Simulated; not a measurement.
# What HF and r²SCAN cost for CHF3Si2

CHF3Si2 (SMILES FC=[Si][Si+](F)F) has 7 atoms, and is taken here with a charge of +1 and with spin multiplicity 2. A run at the r²SCAN-D4/def2-SVP level (97 basis functions) finished in 3.6 s, on 2 threads of an Intel Xeon Platinum 8259CL (Cascade Lake). Every run below took under ten seconds.

Neighbour distances include: Si–Si 2.32 Å, Si–F 1.58 Å, Si–C 1.87 Å, C–F 1.32 Å. Single points, run with an electronic-structure code. Settings: unrestricted. Hardware for each run: 2 threads of an Intel Xeon Platinum 8259CL (Cascade Lake).

| Method | Basis | Energy (hartree) | Wall time | Notes |
| --- | --- | --- | --- | --- |
| r²SCAN-D4 | def2-SVP (97 functions) | −916.25866 | 3.6 s | no search from other starts |
| HF | STO-3G (39 functions) | −903.07189 | 0.81 s |  |

No cost ratio is given, since the runs differ in settings. ⟨S²⟩ of the unrestricted determinant reaches 0.97, against 0.75 for a pure spin state.

The r²SCAN-D4/def2-SVP run was launched with `dft run input.yaml --threads 2 --pin off --max-ram 4350MiB --events-out events.jsonl --progress --plain --runs-dir runs`.

Each time is the wall time of a single run on a host shared with other jobs, which makes it rough. The program was a development build of December 2026, and later builds may differ in speed. Unless noted, its times include a search for a lower state from other starts. The results hold for the settings shown, and need not be converged.
